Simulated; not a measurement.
How long does PBE0 take for GeH2I2?

GeH2I2 has 5 atoms, and is taken here with a charge of −1 and with spin multiplicity 2. A run at the PBE0-D4/def2-TZVPD level (190 basis functions) needed 11 s, on 4 threads of an Intel Xeon at 2.5 GHz, building on an earlier run. Every run below took under a minute.

Neighbour distances: Ge–I 2.51 Å, Ge–H 1.53 Å. Single points, run with an electronic-structure code. Settings: def2-TZVPD (190 functions); unrestricted; no search from other starts; core potential; started from an earlier run. Hardware for each run: 4 threads of an Intel Xeon at 2.5 GHz.

Method     Energy (hartree)  Wall time
PBE-D4     −2673.38398       5.5 s
r²SCAN-D4  −2673.94408       14 s
PBE0-D4    −2673.48840       11 s

No ratio to PBE-D4 is drawn for r²SCAN-D4 or PBE0-D4, because of a start from an earlier run. The highest filled level lies above zero in at least one run, where the extra charge is then held only by the finite basis.

The PBE0-D4 run was launched with:
    dft run in.yaml --threads 4 --pin off --events-out ev --progress --plain --max-ram 3916MiB

Each time is the wall time of a single run on a host shared with other jobs, which makes it rough. The program was a development build of December 2026, and later builds may differ in speed. The results hold for the settings shown, and need not be converged.
